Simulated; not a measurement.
Timings for KO: PBE and r²SCAN

The system is a crystal of composition KO. A relaxation of cell and atoms at the r²SCAN level (8 atoms, 6×6×4 k mesh) needed 86 s, on 1 thread of an Intel Xeon Platinum 8259CL (Cascade Lake). Every run below took under five minutes.

Starting cell: 8 atoms, space group Cmce, edges of 4.829, 4.829 and 6.450 Å, angles of 90°, 90° and 92.3°, 18.79 Å³ per atom. Relaxations of cell and atoms, computed with an electronic-structure code. Settings: a 6×6×4 k mesh; no spin polarisation.

Method  Basis        Relaxed volume (Å³/atom)  Gap (eV)  Wall time  Hardware
PBE     PAW, 420 eV  19.69                     2.38      93 s       1 thread, Intel Xeon Platinum 8488C (Sapphire Rapids)
r²SCAN  PAW, 500 eV  18.78                     2.96      86 s       1 thread, Intel Xeon Platinum 8259CL (Cascade Lake)

No ratio is drawn from the two times, since the runs differ in hardware and settings.

The r²SCAN run was launched with:
    dft run input.yaml --threads 1 --pin off --max-ram 2560MiB --backend cpu --events-out ev --progress --plain --runs-dir out

Times are wall-clock times, each measured once on a shared host, where other jobs can slow it. The program was a development build of December 2026, and later builds may differ in speed. Gaps are read on the k mesh, which can miss the band edges. The results hold for the settings shown, and need not be converged.
